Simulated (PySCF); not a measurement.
# C8H8NP: results and run times by method

C8H8NP (SMILES C#Cc1ncc(C)c(C)p1) has 18 atoms, and is taken here as neutral and with spin multiplicity 1. An NMR calculation at the PBE0/pcSseg-1 level (217 basis functions) finished in 45 s in PySCF, on 1 thread of an Arm Neoverse V2. Every run below took under five minutes.

Neighbour distances: C–P 1.75 to 1.76 Å, C–N 1.32 to 1.33 Å, C–C 1.21 to 1.50 Å, C–H 1.07 to 1.10 Å. NMR calculations, computed with PySCF 2.14.0 (with in-house routines). Settings: pcSseg-1 (217 functions); density fitting. Hardware for each run: 1 thread of an Arm Neoverse V2.

| Method | Mean C shielding (ppm) | Mean H shielding (ppm) | HOMO–LUMO gap (eV) | Wall time | Notes |
| --- | --- | --- | --- | --- | --- |
| CAM-B3LYP | 69.1 | 28.00 | 7.08 | 61 s |  |
| PBE0 | 72.5 | 27.64 | 4.97 | 45 s | continuum solvent, methanol |

No ratio is drawn from the two times, since the runs differ in settings.

Times are wall-clock times, each measured once on a host shared with other jobs, which makes it rough. The results hold for the settings shown, and need not be converged.
